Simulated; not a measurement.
C4H7BSSi: results and run times by method

C4H7BSSi (SMILES Bc1cscc1[SiH3]) has 14 atoms, and is taken here as neutral and with spin multiplicity 1. A run at the CCSD(T)/def2-SVP level (141 basis functions) took 57 s, on 2 threads of an Intel Xeon at 2.5 GHz (Skylake/Cascade Lake). Every run below took under a minute.

Neighbour distances include: C–S 1.72 to 1.74 Å, Si–C 1.88 Å, C–C 1.37 to 1.46 Å, B–C 1.53 Å. Single points, computed with an electronic-structure code. Hardware for each run: 2 threads of an Intel Xeon at 2.5 GHz (Skylake/Cascade Lake).

Method   Basis                       Energy (hartree)  Correlation energy (hartree)  Wall time  Notes
MP2      def2-TZVPP (337 functions)  −867.78665        −1.03295                      43 s       15 frozen orbitals
CCSD(T)  def2-SVP (141 functions)    −867.25184        −0.93765                      57 s       15 frozen orbitals

No ratio is drawn from the two times, since the runs differ in settings.

Another geometry was used too. Neighbour distances include: C–S 1.71 to 1.73 Å, Si–C 1.88 Å, C–C 1.36 to 1.44 Å, B–C 1.53 Å. Single point, computed with an electronic-structure code. Settings: def2-SVP (141 functions); no search from other starts. r²SCAN-D4 took 10 s on 2 threads of an Intel Xeon at 2.5 GHz (Skylake/Cascade Lake). Result: energy −868.62886 hartree, HOMO–LUMO gap 3.95 eV.

The CCSD(T)/def2-SVP run was launched with:
    dft run input.yaml --threads 2 --pin off --max-ram 5220MiB --events-out events.jsonl --progress --plain --runs-dir runs

Each time is the wall time of a single run on a shared host, where other jobs can slow it. The program was a development build of December 2026, and later builds may differ in speed. Unless noted, its times include a search for a lower state from other starts. The results hold for the settings shown, and need not be converged.
